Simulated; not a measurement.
# Si12SbO22: results and run times by method

The system is a supercell of composition Si12SbO22 with a charge of −1 per cell. A run at the HSE06 level (35 atoms, 1×1×1 shifted k mesh) finished in 28 s, on one NVIDIA H100 GPU and 4 threads of an AMD EPYC 7R13 (Zen 3). Every run below took under a minute.

Cell: 35 atoms, edges of 9.902, 9.902 and 5.443 Å, angles of 90°, 90° and 120°, 13.20 Å³ per atom. Single points with forces, populations and analysis of states, computed with an electronic-structure code. Settings: a 1×1×1 shifted k mesh; no spin polarisation; symmetry off.

| Method | Basis | Gap (eV) | Largest force (eV/Å) | Wall time | Hardware |
| --- | --- | --- | --- | --- | --- |
| r²SCAN | PAW, 500 eV | 3.25 | 0.312 | 17 s | 4 threads, AMD EPYC 7R13 (Zen 3) |
| HSE06 | PAW, 420 eV | 3.89 | 0.405 | 28 s | 1 × NVIDIA H100 + 4 threads, AMD EPYC 7R13 (Zen 3) |

No cost ratio is given, since the runs differ in hardware and settings. At one k point in this cell, the results of HSE06 may be off.

The HSE06 run was launched with `dft run in.yaml --threads 4 --pin off --max-ram 61750MiB --runs-dir r --events-out ev --progress --plain --backend cuda --devices 0, --max-vram 37GiB`.

Each time is the wall time of a single run on a shared host, where other jobs can slow it. Other jobs may have used the GPU too. The program was a development build of December 2026, and later builds may differ in speed. Gaps lie between the cell's highest filled and lowest empty level on the k mesh. The 1×1×1 mesh is coarse, and a denser one would cost more. Results belong to these settings; their convergence is not shown here.
